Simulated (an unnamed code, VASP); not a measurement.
# How long does r²SCAN take for RbEuF3?

The system is a crystal of composition RbEuF3. A run at the r²SCAN+U level (5 atoms, 4×4×4 k mesh) took 8.6 min in VASP, with 1 MPI rank on an Intel Xeon.

Cell: 5 atoms, space group Pm-3m, edges of 4.896 Å, angles of 90°, 23.47 Å³ per atom. Single point with populations, computed with VASP 6.6.1. Settings: plane waves to 800 eV with PAW (Eu, F, Rb_sv); a 4×4×4 k mesh; spin-polarised. r²SCAN+U (U = 3.63 eV on Eu) took 8.6 min with 1 MPI rank on an Intel Xeon. Result: gap 0.33 eV, pressure −3.2 GPa, net moment 7.00 μB.

The time of r²SCAN+U includes a first step with PBE, which took 3.4 min.

Another cell: 5 atoms, space group Pm-3m, edges of 5.038 Å, angles of 90°, 25.58 Å³ per atom. Single point with forces, stress, bands on a path, DOS, Bader charges, populations and fields on a grid, computed with the unnamed code. Settings: plane waves to 420 eV with PAW; a 5×5×5 k mesh; spin-polarised; started from an earlier run. PBE result: no gap, pressure −4.3 GPa, net moment 6.90 μB.

Each step of the r²SCAN+U run was launched with `mpirun -np 1 vasp_std > vasp.out`.

Times are wall-clock times, each measured once on a host shared with other jobs, which makes it rough. The unnamed code was a development build of December 2026. Gaps are read on the k mesh, which can miss the band edges. Results belong to these settings; their convergence is not shown here.
